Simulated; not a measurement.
# The cost of calculations on C2H5OZn

C2H5OZn (SMILES CC[O][Zn]) has 9 atoms, and is taken here as neutral and with spin multiplicity 2. A run at the CCSD(T)/def2-SVP level (98 basis functions) took 64 s, on 2 threads of an Arm Neoverse V1. Every run below took under five minutes.

Neighbour distances: Zn–O 1.88 Å, C–O 1.41 Å, C–C 1.54 Å, C–H 1.11 to 1.12 Å. Single points, computed with an electronic-structure code. Settings: unrestricted. Each run used 2 threads of an Arm Neoverse V1.

| Method | Basis | Energy (hartree) | Correlation energy (hartree) | Dipole (D) | Wall time | Notes |
| --- | --- | --- | --- | --- | --- | --- |
| PBE0 | def2-TZVPD (210 functions) | −1933.44064 | – | 1.63 | 14 s | also forces |
| MP2 | def2-TZVPP (227 functions) | −1932.75267 | −1.40266 | – | 12 s | 8 frozen orbitals |
| CCSD(T) | def2-SVP (98 functions) | −1931.78156 | −0.85664 | – | 64 s | 8 frozen orbitals |

No ratio to PBE0/def2-TZVPD is drawn for MP2/def2-TZVPP or CCSD(T)/def2-SVP, since the runs differ in settings.

Another geometry was used too. Neighbour distances: Zn–O 1.87 Å, C–O 1.38 Å, C–C 1.54 Å, C–H 1.09 to 1.10 Å. Single point, computed with an electronic-structure code. Settings: def2-SVP (98 functions); unrestricted; no search from other starts. r²SCAN-D4 took 5.4 s on 2 threads of an Arm Neoverse V1. Result: energy −1933.32367 hartree.

The CCSD(T)/def2-SVP run was launched with `dft run input.yaml --threads 2 --pin off --max-ram 4350MiB --events-out events.jsonl --progress --plain --runs-dir runs`.

Each time is the wall time of a single run on a shared host, where other jobs can slow it. The program was a development build of December 2026, and later builds may differ in speed. Unless noted, its times include a search for a lower state from other starts. Results belong to these settings; their convergence is not shown here.
